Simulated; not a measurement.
# SrO at 3 levels of theory: results, times and hardware

The system is a periodic cell of composition SrO. A run at the HSE06 level (24 atoms, 1×1×1 shifted k mesh) finished in 11 s, on one NVIDIA H100 GPU and 2 threads of an AMD EPYC 7R13 (Zen 3). Every run below took under a minute.

Cell: 24 atoms, space group Fm-3m, edges of 7.245, 7.245 and 10.867 Å, angles of 60°, 16.80 Å³ per atom. Single points with forces, populations and analysis of states, computed with an electronic-structure code. Settings: a 1×1×1 shifted k mesh; no spin polarisation; symmetry off.

| Method | Basis | Gap (eV) | Wall time | Hardware | Notes |
| --- | --- | --- | --- | --- | --- |
| PBEsol | PAW, 420 eV | 3.62 | 6.9 s | 2 threads, AMD EPYC 7R13 (Zen 3) | also stress |
| r²SCAN | PAW, 500 eV | 4.22 | 19 s | 2 threads, AMD EPYC 7R13 (Zen 3) |  |
| HSE06 | PAW, 420 eV | 5.27 | 11 s | 1 × NVIDIA H100 + 2 threads, AMD EPYC 7R13 (Zen 3) |  |

No ratio to PBEsol is drawn for r²SCAN or HSE06, since the runs differ in hardware or settings. From PBEsol to HSE06 the gap goes from 3.62 to 5.27 eV.

The HSE06 run was launched with `dft run in.yaml --threads 2 --pin off --max-ram 19000MiB --runs-dir r --events-out ev --progress --plain --backend cuda --devices 0, --max-vram 18GiB`.

Each time is the wall time of a single run on a shared host, where other jobs can slow it. Other jobs may have used the GPU too. The times of the program are those of a development build of December 2026. Gaps are read on the k mesh, which can miss the band edges. The 1×1×1 mesh is coarse, and a denser one would cost more. Results belong to these settings; their convergence is not shown here.
